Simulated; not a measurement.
# How long does r²SCAN take for C2H4BNa?

C2H4BNa has 8 atoms, and is taken here as neutral and with spin multiplicity 1. A run at the r²SCAN-D4/def2-SVP level (77 basis functions) finished in 2.2 s, on 1 thread of an Arm Neoverse V1. Every run below took under ten seconds.

Neighbour distances include: Na–C 2.17 Å, Na–B 2.73 Å, C–C 1.24 Å, B–C 1.77 Å. Single points, computed with an electronic-structure code. Each run used 1 thread of an Arm Neoverse V1.

| Method | Basis | Energy (hartree) | Wall time | Notes |
| --- | --- | --- | --- | --- |
| r²SCAN-D4 | def2-SVP (77 functions) | −265.42228 | 2.2 s | no search from other starts |
| HF | STO-3G (28 functions) | −261.26551 | 0.16 s |  |

No ratio is drawn from the two times, since the runs differ in settings.

The r²SCAN-D4/def2-SVP run was launched with `dft run input.yaml --threads 1 --pin off --max-ram 2610MiB --events-out events.jsonl --progress --plain --runs-dir runs`.

Times are wall-clock times, each measured once on a shared host, where other jobs can slow it. The program was a development build of December 2026, and later builds may differ in speed. Unless noted, its times include a search for a lower state from other starts. The results hold for the settings shown, and need not be converged.
